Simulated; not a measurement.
# Nb2P2 at 10 levels of theory: results, times and hardware

Nb2P2 has 4 atoms, and is taken here as neutral and with spin multiplicity 3, which need not be its ground state. A run at the RPA@PBE/def2-TZVP level (154 basis functions) finished in 6.0 s, on 4 threads of an Arm Neoverse V1, building on an earlier run. Every run below took under a minute.

Neighbour distances: Nb–Nb 2.47 Å, Nb–P 2.33 Å. Single points, run with an electronic-structure code. Settings: def2-TZVP (154 functions); unrestricted; no search from other starts; core potential; started from an earlier run. Each one ran with 4 threads of an Arm Neoverse V1.

| Method | Energy (hartree) | Correlation energy (hartree) | Wall time | Notes |
| --- | --- | --- | --- | --- |
| PBE-D4 | −796.43511 | – | 3.8 s |  |
| revPBE-D4 | −796.68064 | – | 4.1 s |  |
| B97M-V | −796.50548 | – | 18 s |  |
| r²SCAN-D4 | −796.68662 | – | 11 s |  |
| HF | −794.18395 | – | 6.5 s |  |
| CAM-B3LYP-D4 | −796.54613 | – | 15 s |  |
| PBE0-D4 | −796.39157 | – | 6.5 s |  |
| r²SCAN0-D4 | −796.56644 | – | 27 s |  |
| MP2 | −795.20432 | −1.02036 | 3.8 s | 10 frozen orbitals |
| RPA@PBE | −795.63304 | −1.56106 | 6.0 s | 10 frozen orbitals |

No ratio to PBE-D4 is drawn for the higher levels, because of a start from an earlier run. ⟨S²⟩ of the unrestricted determinant reaches 3.33, against 2.00 for a pure spin state.

The RPA@PBE run was launched with `dft run in.yaml --threads 4 --pin off --events-out ev --progress --plain --max-ram 3916MiB`.

Each time is the wall time of a single run on a shared host, where other jobs can slow it. The program was a development build of December 2026, and later builds may differ in speed. The results hold for the settings shown, and need not be converged.
